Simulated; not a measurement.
# Mg8Al16O31Cl: results and run times by method

The system is a supercell of composition Mg8Al16O31Cl with a charge of +1 per cell. A run at the HSE06 level (56 atoms, 1×1×1 shifted k mesh) took 52 s, on one NVIDIA H100 GPU and 2 threads of an AMD EPYC 7R13 (Zen 3). Every run below took under five minutes.

Cell: 56 atoms, edges of 8.106 Å, angles of 90°, 9.51 Å³ per atom. Single point with forces, populations and analysis of states, run with an electronic-structure code. Settings: plane waves to 420 eV with PAW; a 1×1×1 shifted k mesh; no spin polarisation; symmetry off. HSE06 took 52 s on one NVIDIA H100 GPU and 2 threads of an AMD EPYC 7R13 (Zen 3). Result: gap 8.06 eV, largest force 0.178 eV/Å.

Starting cell: 56 atoms, edges of 8.106 Å, angles of 90°, 9.51 Å³ per atom. Its atoms' positions may differ from those above. Relaxation of the atoms, run with an electronic-structure code. Further output: populations and fields on a grid. Settings: plane waves to 420 eV with PAW; a 1×1×1 shifted k mesh; no spin polarisation; symmetry off. PBEsol took 62 s on one NVIDIA H100 GPU and 2 threads of an AMD EPYC 7R13 (Zen 3). Result: gap 6.14 eV.

The HSE06 run was launched with `dft run in.yaml --threads 2 --pin off --max-ram 30400MiB --runs-dir r --events-out ev --progress --plain --backend cuda --devices 0, --max-vram 18GiB`.

Each time is the wall time of a single run on a host shared with other jobs, which makes it rough. Other jobs may have used the GPU too. The program was a development build of December 2026, and later builds may differ in speed. Gaps lie between the cell's highest filled and lowest empty level on the k mesh. The 1×1×1 mesh is coarse, and a denser one would cost more. The results hold for the settings shown, and need not be converged.
